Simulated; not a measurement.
# CH5F3GaN at 2 levels of theory: results, times and hardware

CH5F3GaN has 11 atoms, and is taken here with a charge of −1 and with spin multiplicity 2. A run at the PBE0/def2-SVPD level (187 basis functions) took 9.3 s, on 2 threads of an Arm Neoverse V2. Every run below took under a minute.

Neighbour distances include: Ga–F 1.76 Å, Ga–N 2.04 Å, C–N 1.48 Å, N–H 1.02 Å. Single point with forces, run with an electronic-structure code. Settings: def2-TZVP (233 functions); unrestricted. ωB97 took 41 s on 4 threads of an Arm Neoverse V2. Result: energy −2320.63798 hartree.

Another geometry was used too. Neighbour distances include: Ga–F 1.75 to 1.76 Å, Ga–N 2.04 Å, C–N 1.47 Å, N–H 1.02 Å. Single point, run with an electronic-structure code. Settings: def2-SVPD (187 functions); unrestricted; no search from other starts. PBE0 took 9.3 s on 2 threads of an Arm Neoverse V2. Result: energy −2319.23730 hartree.

The PBE0/def2-SVPD run was launched with `dft run input.yaml --threads 2 --pin off --max-ram 6090MiB --events-out events.jsonl --progress --plain --runs-dir runs`.

Each time is the wall time of a single run on a shared host, where other jobs can slow it. The times of the program are those of a development build of December 2026. Unless noted, its times include a search for a lower state from other starts. Results belong to these settings; their convergence is not shown here.
